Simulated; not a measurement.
Na2Ga2GeS6 at 3 levels of theory: results, times and hardware

The system is a periodic cell of composition Na2Ga2GeS6. A run at the HSE06 level (22 atoms, 2×2×2 k mesh) needed 11 min, on 6 threads of an Intel Xeon Platinum 8259CL (Cascade Lake).

Cell: 22 atoms, space group Fdd2, edges of 11.913, 7.286 and 12.969 Å, angles of 65.2°, 33.7° and 81.1°, 23.77 Å³ per atom. Single points with forces, stress, DOS, Bader charges, populations and fields on a grid, run with an electronic-structure code. Settings: no spin polarisation. Each run used 6 threads of an Intel Xeon Platinum 8259CL (Cascade Lake).

Method  Basis                         k mesh  Gap (eV)  Pressure (GPa)  Largest force (eV/Å)  Wall time  Notes
r²SCAN  PAW (an earlier set), 500 eV  4×4×4   3.25      0.0             0.006                 4.5 min    also bands on a path
HSE06   PAW (an earlier set), 420 eV  2×2×2   3.87      0.3             0.080                 11 min     also bands on a path
PBE0    PAW (an earlier set), 420 eV  2×2×2   4.57      0.1             0.091                 4.5 min

No ratio to r²SCAN is drawn for HSE06 or PBE0, since the runs differ in settings.

Starting cell: 22 atoms, space group Fdd2, edges of 11.933, 7.190 and 12.947 Å, angles of 65.6°, 33.3° and 81.1°, 23.31 Å³ per atom. Relaxation of cell and atoms, run with an electronic-structure code. Settings: plane waves to 500 eV with PAW (an earlier set); a 4×4×4 k mesh; no spin polarisation. r²SCAN took 6.2 min on 6 threads of an Intel Xeon Platinum 8259CL (Cascade Lake). Result: relaxed volume 23.77 Å³/atom, gap 3.25 eV.

The HSE06 run was launched with:
    dft run input.yaml --threads 6 --pin off --max-ram 14336MiB --backend cpu --events-out ev --progress --plain --runs-dir out

Times are wall-clock times, each measured once on a host shared with other jobs, which makes it rough. The times of the program are those of a development build of December 2026. Gaps are read on the k mesh, which can miss the band edges. Results belong to these settings; their convergence is not shown here.
